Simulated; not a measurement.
# What PBE and r²SCAN cost for La2Al2I

The system is a crystal of composition La2Al2I. A relaxation of cell and atoms at the r²SCAN level (10 atoms, 12×12×2 k mesh) finished in 5.8 min, on 1 thread of an Arm Neoverse V2.

Starting cell: 10 atoms, space group P6_3/mmc, edges of 4.396, 4.396 and 17.782 Å, angles of 90°, 90° and 120°, 29.76 Å³ per atom. Relaxations of cell and atoms, run with an electronic-structure code. Settings: a 12×12×2 k mesh; no spin polarisation.

| Method | Basis | Relaxed volume (Å³/atom) | Gap (eV) | Wall time | Hardware |
| --- | --- | --- | --- | --- | --- |
| PBE | PAW, 420 eV | 29.75 | none | 3.4 min | 1 thread, Arm Neoverse V1 |
| r²SCAN | PAW, 500 eV | 29.85 | none | 5.8 min | 1 thread, Arm Neoverse V2 |

No cost ratio is given, since the runs differ in hardware and settings.

The r²SCAN run was launched with `dft run input.yaml --threads 1 --pin off --max-ram 2560MiB --backend cpu --events-out ev --progress --plain --runs-dir out`.

Times are wall-clock times, each measured once on a shared host, where other jobs can slow it. The times of the program are those of a development build of December 2026. Results belong to these settings; their convergence is not shown here.
